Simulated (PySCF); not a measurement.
# How long does PBE0 take for C5H12GeSi?

C5H12GeSi (SMILES CC[CH2][GeH2][C]#C[SiH3]) has 19 atoms, and is taken here as neutral and with spin multiplicity 1. An NMR calculation at the PBE0/pcSseg-1 level (210 basis functions) finished in 68 s in PySCF, on 1 thread of an Arm Neoverse N1. Every run below took under five minutes.

Neighbour distances include: Ge–C 1.91 to 1.95 Å, Si–C 1.83 Å, C–C 1.22 to 1.53 Å, Ge–H 1.54 Å. NMR calculations, computed with PySCF 2.14.0 (with in-house routines). Settings: pcSseg-1 (210 functions); density fitting. Each one ran with 1 thread of an Arm Neoverse N1.

| Method | Mean C shielding (ppm) | Mean H shielding (ppm) | HOMO–LUMO gap (eV) | Wall time | Notes |
| --- | --- | --- | --- | --- | --- |
| KT3 | 128.2 | 28.93 | 5.45 | 80 s |  |
| PBE0 | 126.2 | 28.83 | 7.46 | 68 s | continuum solvent, chloroform |

No ratio is drawn from the two times, since the runs differ in settings.

Times are wall-clock times, each measured once on a shared host, where other jobs can slow it. Results belong to these settings; their convergence is not shown here.
